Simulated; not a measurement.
# CH4NOSi at 12 levels of theory: results, times and hardware

CH4NOSi has 8 atoms, and is taken here as neutral and with spin multiplicity 2. A run at the CCSD(T)/def2-TZVPP level (191 basis functions) took 3.2 min, on 4 threads of an Intel Xeon at 2.5 GHz. Every run below took under five minutes.

Neighbour distances: Si–O 1.66 Å, C–N 1.15 Å, Si–H 1.48 to 1.49 Å, C–H 1.08 Å. No bond of normal length joins CHN and SiH3O, which come within 2.09 Å. Single points, computed with an electronic-structure code. Settings: unrestricted. Each run used 4 threads of an Intel Xeon at 2.5 GHz.

| Method | Basis | Energy (hartree) | Correlation energy (hartree) | Wall time | Notes |
| --- | --- | --- | --- | --- | --- |
| BLYP-D4 | def2-TZVPP (191 functions) | −459.94855 | – | 10 s |  |
| PBE-D4 | def2-TZVPP (191 functions) | −459.62428 | – | 9.0 s |  |
| B97M-V | def2-TZVPP (191 functions) | −459.86483 | – | 28 s |  |
| r²SCAN-D4 | def2-TZVPP (191 functions) | −459.85244 | – | 15 s |  |
| HF | STO-3G (28 functions) | −452.84260 | – | 1.6 s |  |
| B3LYP-D4 | def2-TZVPP (191 functions) | −460.00819 | – | 12 s |  |
| PBE0-D4 | def2-TZVPP (191 functions) | −459.65192 | – | 13 s |  |
| ωB97M-V | def2-TZVPP (191 functions) | −459.89020 | – | 32 s |  |
| B2PLYP | def2-TZVPP (191 functions) | −459.73132 | – | 20 s | 8 frozen orbitals |
| MP2 | def2-QZVPP (361 functions) | −459.20770 | −0.70795 | 97 s | 8 frozen orbitals |
| RPA@PBE | def2-TZVPP (191 functions) | −459.54918 | −1.13666 | 24 s | 8 frozen orbitals |
| CCSD(T) | def2-TZVPP (191 functions) | −459.20926 | −0.72621 | 3.2 min | 8 frozen orbitals |

No ratio to PBE-D4/def2-TZVPP is drawn for the higher levels, because of different settings or searches for a lower state.

The CCSD(T)/def2-TZVPP run was launched with `dft run in.yaml --threads 4 --pin off --events-out ev --progress --plain --max-ram 9574MiB`.

Each time is the wall time of a single run on a shared host, where other jobs can slow it. The times of the program are those of a development build of December 2026. Unless noted, its times include a search for a lower state from other starts. The results hold for the settings shown, and need not be converged.
